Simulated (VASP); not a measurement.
# How long does r²SCAN take for Ru4Al8?

The system is a slab of composition Ru4Al8. A run at the r²SCAN level (12 atoms, 7×7×1 k mesh) needed 54 min in VASP, with 1 MPI rank on an Intel Xeon Platinum 8259CL (Cascade Lake).

Cell: 12 atoms, edges of 3.121, 4.755 and 25.776 Å, angles of 90°, 90° and 109.2°. Single point with forces and stress, run with VASP 6.6.1. Settings: plane waves to 520 eV with PAW (Al, Ru_pv); a 12×8×1 k mesh; no spin polarisation; symmetry off. PBEsol took 31 min with 1 MPI rank on an Intel Xeon Platinum 8259CL (Cascade Lake). Result: no gap, largest force 0.013 eV/Å.

Another structure of this composition: 12 atoms, edges of 4.415, 4.765 and 23.622 Å, angles of 90°, 90° and 117.6°. Single point with forces and stress, computed with VASP 6.6.1. Settings: plane waves to 520 eV with PAW (Al, Ru_pv); a 7×7×1 k mesh; no spin polarisation. r²SCAN took 54 min with 1 MPI rank on an Intel Xeon Platinum 8259CL (Cascade Lake). Result: no gap, largest force 0.975 eV/Å.

The forces show that the atoms are well away from equilibrium. The time of r²SCAN includes a first step with PBE, which took 11 min.

Each step of the r²SCAN run was launched with `mpirun -np 1 vasp_std > vasp.out`.

Times are wall-clock times, each measured once on a shared host, where other jobs can slow it. Results belong to these settings; their convergence is not shown here.
